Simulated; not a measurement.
# How long does CCSD(T) take for AlN2H7S?

AlN2H7S has 11 atoms, and is taken here as neutral and with spin multiplicity 1. A run at the CCSD(T)/def2-TZVPP level (244 basis functions) took 89 s, on 4 threads of an Arm Neoverse V1.

Neighbour distances include: Al–S 2.19 Å, Al–N 1.76 to 1.77 Å, S–H 1.34 Å, N–H 1.01 Å. No bond of normal length joins AlN2H5S and H2, which come within 3.05 Å. The geometry need not be a minimum. Single points, run with an electronic-structure code. Each one ran with 4 threads of an Arm Neoverse V1.

| Method | Basis | Energy (hartree) | Correlation energy (hartree) | HOMO–LUMO gap (eV) | Wall time | Notes |
| --- | --- | --- | --- | --- | --- | --- |
| BLYP-D4 | def2-TZVPP (244 functions) | −754.48065 | – | – | 1.8 s |  |
| PBE-D4 | def2-TZVPP (244 functions) | −754.06136 | – | – | 1.6 s |  |
| B97M-V | def2-TZVPP (244 functions) | −754.33061 | – | – | 8.5 s |  |
| r²SCAN-D4 | def2-TZVPP (244 functions) | −754.39517 | – | – | 3.5 s |  |
| HF | STO-3G (35 functions) | −743.79711 | – | – | 0.10 s |  |
| B3LYP-D4 | def2-TZVPP (244 functions) | −754.57218 | – | – | 2.2 s |  |
| PBE0-D4 | def2-TZVPP (244 functions) | −754.12726 | – | 7.22 | 2.7 s |  |
| ωB97M-V | def2-TZVPP (244 functions) | −754.41534 | – | – | 7.5 s |  |
| PBE-QIDH | def2-TZVPP (244 functions) | −753.93787 | – | – | 4.4 s | 12 frozen orbitals |
| MP2 | def2-QZVPP (464 functions) | −753.39584 | −0.77337 | – | 17 s | 12 frozen orbitals |
| RPA@PBE | def2-TZVPP (244 functions) | −753.75229 | −1.19992 | – | 5.0 s | 12 frozen orbitals |
| CCSD(T) | def2-TZVPP (244 functions) | −753.38898 | −0.79167 | – | 89 s | 12 frozen orbitals |

On like hardware and at like settings, PBE-QIDH/def2-TZVPP took about 2.7 times as long as PBE-D4/def2-TZVPP, RPA@PBE/def2-TZVPP about 3.0 times and CCSD(T)/def2-TZVPP about 54 times. No ratio to PBE-D4/def2-TZVPP is drawn for MP2/def2-QZVPP, since the runs differ in settings.

The CCSD(T)/def2-TZVPP run was launched with `dft run in.yaml --threads 4 --pin off --events-out ev --progress --plain --max-ram 9574MiB`.

Each time is the wall time of a single run on a host shared with other jobs, which makes it rough. The times of the program are those of a development build of December 2026. Unless noted, its times include a search for a lower state from other starts. The results hold for the settings shown, and need not be converged.
